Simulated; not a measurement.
# CH5AlBClO: results and run times by method

CH5AlBClO has 10 atoms, and is taken here as neutral and with spin multiplicity 1. A run at the CCSD(T)/def2-TZVPP level (247 basis functions) finished in 98 s, on 4 threads of an Arm Neoverse V2. Every run below took under five minutes.

Neighbour distances include: Al–Cl 2.44 Å, B–Cl 1.93 Å, Al–O 1.80 Å, Al–B 2.49 Å. Single points, run with an electronic-structure code. Each run used 4 threads of an Arm Neoverse V2.

| Method | Basis | Energy (hartree) | Correlation energy (hartree) | HOMO–LUMO gap (eV) | Dipole (D) | Wall time | Notes |
| --- | --- | --- | --- | --- | --- | --- | --- |
| LDA | def2-TZVPP (247 functions) | −840.30041 | – | 5.57 | – | 1.1 s |  |
| BLYP-D4 | def2-TZVPP (247 functions) | −844.01730 | – | 5.87 | – | 2.0 s |  |
| B97M-V | def2-TZVPP (247 functions) | −843.87473 | – | 6.55 | – | 8.5 s |  |
| r²SCAN-D4 | def2-TZVPP (247 functions) | −843.92061 | – | 6.46 | 2.14 | 4.5 s | also forces |
| HSE06-D4 | def2-TZVPP (247 functions) | −843.60278 | – | 7.28 | – | 2.8 s |  |
| PBE0-D4 | def2-TZVPP (247 functions) | −843.62488 | – | 8.05 | – | 2.7 s |  |
| r²SCAN0-D4 | def2-TZVPP (247 functions) | −843.89803 | – | 8.52 | – | 4.8 s |  |
| PBE-QIDH | def2-TZVPP (247 functions) | −843.43086 | – | – | – | 4.8 s | 13 frozen orbitals |
| MP2 | def2-QZVPP (461 functions) | −842.85448 | −0.84245 | – | – | 17 s | 13 frozen orbitals |
| RPA@PBE | def2-TZVPP (247 functions) | −843.22806 | −1.30224 | – | – | 4.5 s | 13 frozen orbitals |
| CCSD(T) | def2-TZVPP (247 functions) | −842.84354 | −0.85853 | – | – | 98 s | 13 frozen orbitals |

With matching settings and hardware, PBE-QIDH/def2-TZVPP took about 4.2 times as long as LDA/def2-TZVPP, RPA@PBE/def2-TZVPP about 3.9 times and CCSD(T)/def2-TZVPP about 85 times. No ratio to LDA/def2-TZVPP is drawn for r²SCAN-D4/def2-TZVPP or MP2/def2-QZVPP, since the runs differ in settings.

The CCSD(T)/def2-TZVPP run was launched with `dft run in.yaml --threads 4 --pin off --events-out ev --progress --plain --max-ram 10444MiB`.

Times are wall-clock times, each measured once on a shared host, where other jobs can slow it. The program was a development build of December 2026, and later builds may differ in speed. Unless noted, its times include a search for a lower state from other starts. Results belong to these settings; their convergence is not shown here.
